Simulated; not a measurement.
# CrO2: results and run times by method

CrO2 has 3 atoms, and is taken here with a charge of −1 and with spin multiplicity 4, which need not be its ground state. A run at the CCSD(T)/def2-TZVPPD level (147 basis functions) needed 35 s, on 2 threads of an Arm Neoverse V1, building on an earlier run. Every run below took under a minute.

Neighbour distances: Cr–O 1.64 Å. Single points, run with an electronic-structure code. Settings: unrestricted; no search from other starts. Each run used 2 threads of an Arm Neoverse V1.

| Method | Basis | Energy (hartree) | Correlation energy (hartree) | Wall time | Notes |
| --- | --- | --- | --- | --- | --- |
| PBE-D4 | def2-TZVPD (128 functions) | −1194.72281 | – | 2.6 s | started from an earlier run |
| r²SCAN-D4 | def2-TZVPD (128 functions) | −1194.98939 | – | 6.0 s | started from an earlier run |
| HF | STO-3G (28 functions) | −1179.90446 | – | 0.25 s |  |
| B3LYP-D4 | def2-TZVPD (128 functions) | −1195.09073 | – | 3.8 s | started from an earlier run |
| r²SCAN0-D4 | def2-TZVPD (128 functions) | −1194.89254 | – | 7.0 s | started from an earlier run |
| r²SCANh-D4 | def2-TZVPD (128 functions) | −1194.94928 | – | 7.0 s | started from an earlier run |
| B2PLYP | def2-TZVPD (128 functions) | −1194.79019 | – | 5.5 s | 7 frozen orbitals; started from an earlier run |
| MP2 | def2-TZVPD (128 functions) | −1193.97828 | −0.91460 | 3.2 s | 7 frozen orbitals; started from an earlier run |
| RPA@PBE | def2-TZVPD (128 functions) | −1194.39315 | −1.45319 | 4.1 s | 7 frozen orbitals; started from an earlier run |
| CCSD(T) | def2-TZVPPD (147 functions) | −1194.13926 | −1.07242 | 35 s | 7 frozen orbitals; started from an earlier run |

No ratio to PBE-D4/def2-TZVPD is drawn for the higher levels, because of different settings or a start from an earlier run. The highest filled level lies above zero in at least one run, where the extra charge is then held only by the finite basis. ⟨S²⟩ of the unrestricted determinant reaches 4.92, against 3.75 for a pure spin state. The T1 diagnostic reaches 0.072, so coupled cluster is less dependable here than usual.

The CCSD(T)/def2-TZVPPD run was launched with `dft run in.yaml --threads 2 --pin off --events-out ev --progress --plain --max-ram 4352MiB`.

Times are wall-clock times, each measured once on a shared host, where other jobs can slow it. The times of the program are those of a development build of December 2026. The results hold for the settings shown, and need not be converged.
